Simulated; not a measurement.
# The cost of calculations on AlH4SeO

AlH4SeO has 7 atoms, and is taken here with a charge of +1 and with spin multiplicity 1. A run at the CCSD(T)/def2-TZVPP level (177 basis functions) finished in 63 s, on 2 threads of an Arm Neoverse V1.

Neighbour distances include: Al–Se 2.52 Å, Al–O 1.65 Å, Se–H 1.47 Å, Al–H 1.55 Å. Single points, computed with an electronic-structure code. Settings: def2-TZVPP (177 functions). Hardware for each run: 2 threads of an Arm Neoverse V1.

| Method | Energy (hartree) | Correlation energy (hartree) | HOMO–LUMO gap (eV) | Wall time | Notes |
| --- | --- | --- | --- | --- | --- |
| PBE-D4 | −2720.87236 | – | – | 2.3 s |  |
| r²SCAN-D4 | −2721.37708 | – | – | 6.0 s |  |
| B3LYP-D4 | −2721.52136 | – | – | 3.7 s |  |
| PBE0-D4 | −2720.97303 | – | 7.88 | 3.2 s |  |
| ωB97M-V | −2721.26909 | – | – | 12 s |  |
| CCSD(T) | −2719.45599 | −0.63590 | – | 63 s | 15 frozen orbitals |

On like hardware and at like settings, r²SCAN-D4 took about 2.6 times as long as PBE-D4, ωB97M-V about 5.0 times and CCSD(T) about 27 times.

The CCSD(T) run was launched with `dft run in.yaml --threads 2 --pin off --events-out ev --progress --plain --max-ram 4352MiB`.

Each time is the wall time of a single run on a shared host, where other jobs can slow it. The program was a development build of December 2026, and later builds may differ in speed. Unless noted, its times include a search for a lower state from other starts. Results belong to these settings; their convergence is not shown here.
